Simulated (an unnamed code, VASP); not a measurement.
# What PBE and HSE06 cost for SbSBr

The system is a slab of composition SbSBr. A run at the HSE06 level (3 atoms, 6×6×1 k mesh) took 63 s in the unnamed code, on 4 threads of an AMD EPYC 9R45 (Zen 5).

Cell: 3 atoms, edges of 3.854, 3.854 and 30.302 Å, angles of 90°, 90° and 120°. Single points with forces, stress and bands on a path, computed with the unnamed code. Settings: no spin polarisation.

| Method | Basis | k mesh | Gap (eV) | Largest force (eV/Å) | Wall time | Hardware | Notes |
| --- | --- | --- | --- | --- | --- | --- | --- |
| PBE | PAW, 420 eV | 12×12×1 | 1.51 | 0.146 | 3.0 s | 4 threads, AMD EPYC 9R45 (Zen 5) | also fields on a grid |
| r²SCAN | PAW, 500 eV | 12×12×1 | 1.68 | 0.003 | 5.6 s | 4 threads, AMD EPYC 9R45 (Zen 5) |  |
| HF | PAW, 420 eV | 6×6×1 | 6.89 | 0.487 | 95 s | 4 threads, AMD EPYC 9R45 (Zen 5) | also fields on a grid |
| HSE06 | PAW, 420 eV | 6×6×1 | 2.08 | 0.189 | 63 s | 4 threads, AMD EPYC 9R45 (Zen 5) |  |
| HSE06 | PAW, 420 eV | 6×6×1 | 2.08 | 0.189 | 66 s | 1 × NVIDIA H100 + 2 threads, AMD EPYC 7R13 (Zen 3) |  |
| PBE0 | PAW, 420 eV | 6×6×1 | 2.75 | 0.202 | 64 s | 4 threads, AMD EPYC 9R45 (Zen 5) |  |

No ratio to PBE is drawn for the higher levels, since the runs differ in hardware or settings.

The cell is the same as above. Single points with forces and stress, run with VASP 6.6.1. Settings: a 6×6×1 k mesh; no spin polarisation.

| Method | Basis | Gap (eV) | Largest force (eV/Å) | Notes |
| --- | --- | --- | --- | --- |
| PBE | PAW (Br, S, Sb), 400 eV | 1.55 | 0.138 |  |
| r²SCAN | PAW (Br, S, Sb), 440 eV | 1.72 | 0.033 | also fields on a grid |
| r²SCANh | PAW (Br, S, Sb), 440 eV | 2.18 | 0.136 | also fields on a grid |

The starting cell is the same as above. Relaxation of the atoms and part of the cell, computed with the unnamed code. Further output: fields on a grid. Settings: plane waves to 420 eV with PAW; a 6×6×1 k mesh; no spin polarisation. HSE06 took 2.6 min on 4 threads of an AMD EPYC 9R45 (Zen 5). Result: gap 2.10 eV.

Another structure of this composition, at the start: 3 atoms, edges of 3.886, 3.886 and 30.302 Å, angles of 90°, 90° and 120°. Relaxations of the atoms and part of the cell, run with the unnamed code. Settings: a 12×12×1 k mesh; no spin polarisation. Each one ran with 4 threads of an AMD EPYC 9R45 (Zen 5).

| Method | Basis | Gap (eV) | Wall time | Notes |
| --- | --- | --- | --- | --- |
| LDA | PAW, 420 eV | 1.30 | 8.6 s |  |
| r²SCAN | PAW, 500 eV | 1.68 | 20 s | also fields on a grid |

No cost ratio is given, since the runs differ in settings.

The HSE06 (single point, CPU) run was launched with `dft run input.yaml --threads 4 --pin off --max-ram 5529MiB --backend cpu --events-out ev --progress --plain --runs-dir out`.

Each time is the wall time of a single run on a host shared with other jobs, which makes it rough. Other jobs may have used the GPU too. The times of the unnamed code are those of a development build of December 2026. Gaps lie between the cell's highest filled and lowest empty level on the k mesh. The results hold for the settings shown, and need not be converged.
